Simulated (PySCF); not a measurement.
# Timings for C3H15Si3V: mPW1PW91 and PBE0

C3H15Si3V has 22 atoms, and is taken here as neutral and with spin multiplicity 1. An NMR calculation at the PBE0/pcSseg-1 level (243 basis functions) took 2.1 min in PySCF, on 1 thread of an Arm Neoverse N1.

Neighbour distances include: V–Si 2.90 to 3.28 Å, V–C 1.96 to 1.98 Å, Si–C 1.89 to 1.90 Å, Si–H 1.47 to 1.48 Å. NMR calculations with field gradients, run with PySCF 2.14.0 (with in-house routines). Settings: density fitting. Each one ran with 1 thread of an Arm Neoverse N1.
- PBE0 (pcSseg-1, 243 functions): 2.1 min; mean C shielding 1.9 ppm, mean H shielding 14.51 ppm, HOMO–LUMO gap 3.56 eV
- mPW1PW91 (STO-3G, 75 functions; continuum solvent, cyclohexane): 33 s; mean C shielding 172.7 ppm, mean H shielding 29.23 ppm, HOMO–LUMO gap 3.96 eV

No ratio is drawn from the two times, since the runs differ in settings.

Times are wall-clock times, each measured once on a host shared with other jobs, which makes it rough. Results belong to these settings; their convergence is not shown here.
